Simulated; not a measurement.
Timings for CH4BrSi: HF and r²SCAN

CH4BrSi (SMILES [SiH3][CH]Br) has 7 atoms, and is taken here as neutral and with spin multiplicity 2. A run at the r²SCAN-D4/def2-SVP level (84 basis functions) finished in 2.5 s, on 2 threads of an Arm Neoverse V1. Every run below took under ten seconds.

Neighbour distances: C–Br 1.86 Å, Si–C 1.86 Å, Si–H 1.46 to 1.47 Å, C–H 1.08 Å. Single points, computed with an electronic-structure code. Settings: unrestricted. Each one ran with 2 threads of an Arm Neoverse V1.

Method     Basis                    Energy (hartree)  Wall time  Notes
r²SCAN-D4  def2-SVP (84 functions)  −2903.60356       2.5 s      no search from other starts
HF         STO-3G (36 functions)    −2869.96360       0.18 s

No ratio is drawn from the two times, since the runs differ in settings.

The r²SCAN-D4/def2-SVP run was launched with:
    dft run input.yaml --threads 2 --pin off --max-ram 4350MiB --events-out events.jsonl --progress --plain --runs-dir runs

Each time is the wall time of a single run on a shared host, where other jobs can slow it. The times of the program are those of a development build of December 2026. Unless noted, its times include a search for a lower state from other starts. Results belong to these settings; their convergence is not shown here.
